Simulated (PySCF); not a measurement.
# C7H5Cl at 2 levels of theory: results, times and hardware

C7H5Cl (SMILES C#CC(Cl)C1=CC1=C) has 13 atoms, and is taken here as neutral and with spin multiplicity 1. A TDDFT calculation at the PBE0/def2-SVPD level (207 basis functions) took 50 s in PySCF, on 1 thread of an Arm Neoverse V1. Every run below took under a minute.

Neighbour distances: C–Cl 1.82 Å, C–C 1.20 to 1.46 Å, C–H 1.05 to 1.10 Å. TDDFT calculations with polarisability, run with PySCF 2.14.0 (with in-house routines). Settings: def2-SVPD (207 functions); density fitting. Hardware for each run: 1 thread of an Arm Neoverse V1.
- KT3 (3 singlets; Tamm–Dancoff): 37 s; lowest singlet excitation 3.28 eV, HOMO–LUMO gap 3.24 eV
- PBE0 (6 singlets and 2 triplets): 50 s; lowest singlet excitation 4.28 eV, HOMO–LUMO gap 5.30 eV

No ratio is drawn from the two times, since the runs differ in settings.

Times are wall-clock times, each measured once on a host shared with other jobs, which makes it rough. Results belong to these settings; their convergence is not shown here.
